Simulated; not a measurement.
Timings for C2H7FGaN: PBE, CCSD(T) and more

C2H7FGaN (SMILES C[CH](F)[GaH][NH2]) has 12 atoms, and is taken here as neutral and with spin multiplicity 1. A run at the CCSD(T)/def2-TZVPP level (270 basis functions) finished in 5.9 min, on 4 threads of an Arm Neoverse V2.

Neighbour distances include: Ga–N 1.81 Å, Ga–C 2.00 Å, C–F 1.41 Å, C–C 1.51 Å. Single points, run with an electronic-structure code. Hardware for each run: 4 threads of an Arm Neoverse V2.

Method     Basis                       Energy (hartree)  Correlation energy (hartree)  HOMO–LUMO gap (eV)  Dipole (D)  Wall time  Notes
PBE-D4     def2-TZVPP (270 functions)  −2159.42196       –                             4.66                0.78        2.9 s      also forces
r²SCAN-D4  def2-TZVPP (270 functions)  −2159.85071       –                             5.20                0.89        6.0 s      also forces
PBE0-D4    def2-TZVPP (270 functions)  −2159.47574       –                             6.75                –           3.8 s
ωB97M-V    def2-TZVPP (270 functions)  −2159.78176       –                             10.73               1.05        14 s       also forces
ωB97X-V    def2-TZVPP (270 functions)  −2159.73121       –                             11.09               –           9.5 s
B2PLYP     def2-TZVPP (270 functions)  −2159.44310       –                             –                   –           7.0 s      13 frozen orbitals
MP2        def2-QZVPP (527 functions)  −2158.45676       −1.35599                      –                   –           32 s       13 frozen orbitals
CCSD(T)    def2-TZVPP (270 functions)  −2158.16367       −1.11432                      –                   –           5.9 min    13 frozen orbitals

On like hardware and at like settings, r²SCAN-D4/def2-TZVPP took about 2.1 times as long as PBE-D4/def2-TZVPP, and ωB97M-V/def2-TZVPP about 4.7 times. No ratio to PBE-D4/def2-TZVPP is drawn for the other higher levels, since the runs differ in settings.

The CCSD(T)/def2-TZVPP run was launched with:
    dft run in.yaml --threads 4 --pin off --events-out ev --progress --plain --max-ram 10444MiB

Each time is the wall time of a single run on a host shared with other jobs, which makes it rough. The program was a development build of December 2026, and later builds may differ in speed. Unless noted, its times include a search for a lower state from other starts. The results hold for the settings shown, and need not be converged.
